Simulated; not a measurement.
# The cost of calculations on GaH3O2

GaH3O2 (SMILES [OH][GaH][OH]) has 6 atoms, and is taken here as neutral and with spin multiplicity 3, which need not be its ground state. A run at the PBE0/def2-TZVPD level (161 basis functions) took 55 s, on 2 threads of an Arm Neoverse V1. Every run below took under a minute.

Neighbour distances: Ga–O 1.78 Å, Ga–H 1.55 Å, O–H 0.96 Å. Single point, run with an electronic-structure code. Settings: def2-TZVPD (161 functions); unrestricted. PBE0 took 55 s on 2 threads of an Arm Neoverse V1. Result: energy −2076.58448 hartree.

Another geometry was used too. Neighbour distances: Ga–O 1.72 to 1.73 Å, Ga–H 1.51 Å, O–H 0.95 Å. Single point, run with an electronic-structure code. Settings: def2-SVP (75 functions); unrestricted; no search from other starts. r²SCAN-D4 took 2.7 s on 2 threads of an Arm Neoverse V1. Result: energy −2076.47350 hartree.

The PBE0/def2-TZVPD run was launched with `dft run input.yaml --threads 2 --pin off --max-ram 5220MiB --events-out events.jsonl --progress --plain --runs-dir runs`.

Each time is the wall time of a single run on a host shared with other jobs, which makes it rough. The program was a development build of December 2026, and later builds may differ in speed. Unless noted, its times include a search for a lower state from other starts. Results belong to these settings; their convergence is not shown here.
